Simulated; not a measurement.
# Timings for C3H6I2: HF and r²SCAN

C3H6I2 (SMILES CCC(I)I) has 11 atoms, and is taken here as neutral and with spin multiplicity 1. A run at the r²SCAN-D4/def2-SVP level (124 basis functions) took 2.5 s, on 2 threads of an Arm Neoverse V2. Every run below took under ten seconds.

Neighbour distances: C–I 2.17 Å, C–C 1.51 to 1.52 Å, C–H 1.09 to 1.10 Å. Single points, computed with an electronic-structure code. Each run used 2 threads of an Arm Neoverse V2.

| Method | Basis | Energy (hartree) | Wall time | Notes |
| --- | --- | --- | --- | --- |
| r²SCAN-D4 | def2-SVP (124 functions) | −713.39840 | 2.5 s | no search from other starts; core potential |
| HF | STO-3G (75 functions) | −13817.10143 | 0.90 s |  |

No ratio is drawn from the two times, since the runs differ in settings.

The r²SCAN-D4/def2-SVP run was launched with `dft run input.yaml --threads 2 --pin off --max-ram 4350MiB --events-out events.jsonl --progress --plain --runs-dir runs`.

Each time is the wall time of a single run on a host shared with other jobs, which makes it rough. The program was a development build of December 2026, and later builds may differ in speed. Unless noted, its times include a search for a lower state from other starts. The results hold for the settings shown, and need not be converged.
